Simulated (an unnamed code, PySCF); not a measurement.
# CH9BNP: results and run times by method

CH9BNP (SMILES C[BH-]([NH3+])P) has 13 atoms, and is taken here as neutral and with spin multiplicity 1.

Neighbour distances include: B–P 1.99 Å, B–N 1.64 Å, B–C 1.61 Å, P–H 1.42 to 1.43 Å. NMR calculations, run with PySCF 2.14.0 (with in-house routines). Settings: pcSseg-2 (277 functions); density fitting.

| Method | Mean C shielding (ppm) | Mean H shielding (ppm) | HOMO–LUMO gap (eV) | Wall time | Hardware |
| --- | --- | --- | --- | --- | --- |
| OPBE | 174.1 | 29.54 | 3.79 | 48 s | 1 thread, Arm Neoverse V1 |
| PBE | 168.6 | 29.51 | 3.69 | 46 s | 1 thread, Arm Neoverse V1 |
| B3LYP | 168.3 | 29.75 | 4.99 | 34 s | 1 thread, Arm Neoverse V1 |
| PBE0 | 173.9 | 29.61 | 5.53 | 27 s | 1 thread, Arm Neoverse V2 |

With matching settings and hardware, B3LYP took about 0.73 times as long as PBE. A ratio under one can come from fewer iterations or a quieter host. No ratio to PBE is drawn for PBE0, since the runs differ in hardware.

Another geometry was used too. Neighbour distances include: B–P 2.01 Å, B–N 1.67 Å, B–C 1.61 Å, P–H 1.43 Å. Single points, run with the unnamed code. Each run used 2 threads of an Intel Xeon at 2.7 GHz.

| Method | Basis | Energy (hartree) | Correlation energy (hartree) | Notes |
| --- | --- | --- | --- | --- |
| MP2 | def2-TZVPP (261 functions) | −463.74313 | −0.69452 | 8 frozen orbitals |
| CCSD(T) | def2-SVP (105 functions) | −463.43659 | −0.64086 | 8 frozen orbitals |

Another geometry was used too. Neighbour distances include: B–P 1.99 Å, B–N 1.65 Å, B–C 1.62 Å, P–H 1.38 to 1.39 Å. Single point, run with the unnamed code. Settings: def2-SVP (105 functions); no search from other starts. r²SCAN-D4 result: energy −464.19152 hartree.

The MP2/def2-TZVPP run was launched with `dft run input.yaml --threads 2 --pin off --max-ram 4350MiB --events-out events.jsonl --progress --plain --runs-dir runs`.

Each time is the wall time of a single run on a shared host, where other jobs can slow it. The unnamed code was a development build of December 2026. The results hold for the settings shown, and need not be converged.
